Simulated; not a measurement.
# What r²SCAN and CCSD(T) cost for LiGaNO

LiGaNO has 4 atoms, and is taken here with a charge of +1 and with spin multiplicity 1. A run at the CCSD(T)/def2-TZVPP level (129 basis functions) took 88 s, on 1 thread of an Intel Xeon at 2.5 GHz (Skylake/Cascade Lake). Every run below took under five minutes.

Neighbour distances: Ga–N 2.32 Å, N–O 1.26 Å, Li–O 1.85 Å, Li–N 1.92 Å. Single points, run with an electronic-structure code. Hardware for each run: 1 thread of an Intel Xeon at 2.5 GHz (Skylake/Cascade Lake).
- r²SCAN-D4 (def2-SVP, 69 functions; no search from other starts): 4.2 s; energy −2061.64630 hartree
- HF (STO-3G, 33 functions): 6.0 s; energy −2035.58564 hartree

No cost ratio is given, since the runs differ in settings. A busy host probably lengthened the runs of r²SCAN-D4/def2-SVP and HF/STO-3G.

Another geometry was used too. Neighbour distances: Ga–N 2.27 Å, N–O 1.22 Å, Li–O 1.90 Å, Li–N 1.94 Å. Single point, computed with an electronic-structure code. Settings: def2-TZVPP (129 functions). CCSD(T) (11 frozen orbitals) took 88 s on 1 thread of an Intel Xeon at 2.5 GHz (Skylake/Cascade Lake). Result: energy −2060.50232 hartree, correlation energy −0.68085 hartree.

The CCSD(T)/def2-TZVPP run was launched with `dft run input.yaml --threads 1 --pin off --max-ram 2610MiB --events-out events.jsonl --progress --plain --runs-dir runs`.

Each time is the wall time of a single run on a shared host, where other jobs can slow it. The program was a development build of December 2026, and later builds may differ in speed. Unless noted, its times include a search for a lower state from other starts. Results belong to these settings; their convergence is not shown here.
